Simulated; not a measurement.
BAsH2: results and run times by method

BAsH2 has 4 atoms, and is taken here as neutral and with spin multiplicity 3, which need not be its ground state. A run at the CCSDT(Q)/cc-pVTZ level (101 basis functions) took 10 s, on one NVIDIA H100 GPU and 2 threads of an AMD EPYC 7R13 (Zen 3). Every run below took under a minute.

Neighbour distances: B–As 1.85 Å, B–H 1.20 Å. Single points, computed with an electronic-structure code. Settings: cc-pVTZ (101 functions); unrestricted.

Method    Energy (hartree)  Correlation energy (hartree)  Dipole (D)  Wall time  Hardware                                            Notes
PBE       −2261.50580       –                             –           3.5 s      1 × NVIDIA H100 + 2 threads, AMD EPYC 7R13 (Zen 3)
r²SCAN    −2261.86379       –                             0.11        3.4 s      1 × NVIDIA H100 + 2 threads, AMD EPYC 7R13 (Zen 3)  also forces
HF        −2260.05206       –                             –           1.8 s      1 thread, AMD EPYC 7R13 (Zen 3)
B3LYP     −2261.94231       –                             –           2.4 s      1 × NVIDIA H100 + 2 threads, AMD EPYC 7R13 (Zen 3)
ωB97M-V   −2261.74978       –                             0.03        3.0 s      1 × NVIDIA H100 + 2 threads, AMD EPYC 7R13 (Zen 3)  also forces
ωB97X-V   −2261.67506       –                             –           2.1 s      1 × NVIDIA H100 + 2 threads, AMD EPYC 7R13 (Zen 3)
B2PLYP    −2261.45078       –                             –           1.9 s      1 × NVIDIA H100 + 2 threads, AMD EPYC 7R13 (Zen 3)  15 frozen orbitals
RPA@PBE   −2260.41128       −0.38901                      –           2.2 s      1 × NVIDIA H100 + 2 threads, AMD EPYC 7R13 (Zen 3)  15 frozen orbitals
CCSD(T)   −2260.28269       −0.23061                      –           3.5 s      1 × NVIDIA H100 + 2 threads, AMD EPYC 7R13 (Zen 3)  15 frozen orbitals; also forces
CCSDT(Q)  −2260.28416       −0.23208                      –           10 s       1 × NVIDIA H100 + 2 threads, AMD EPYC 7R13 (Zen 3)  15 frozen orbitals

No ratio to PBE is drawn for the higher levels, because of different settings or searches for a lower state. CCSDT(Q) lies 1.47 millihartree below CCSD(T).

The CCSDT(Q) run was launched with:
    dft run in.yaml --threads 2 --pin off --events-out ev --progress --plain --max-ram 15360MiB --backend cuda --devices 0, --max-vram 18GiB

Times are wall-clock times, each measured once on a shared host, where other jobs can slow it. Other jobs may have used the GPU too. The times of the program are those of a development build of December 2026. Unless noted, its times include a search for a lower state from other starts. The results hold for the settings shown, and need not be converged.
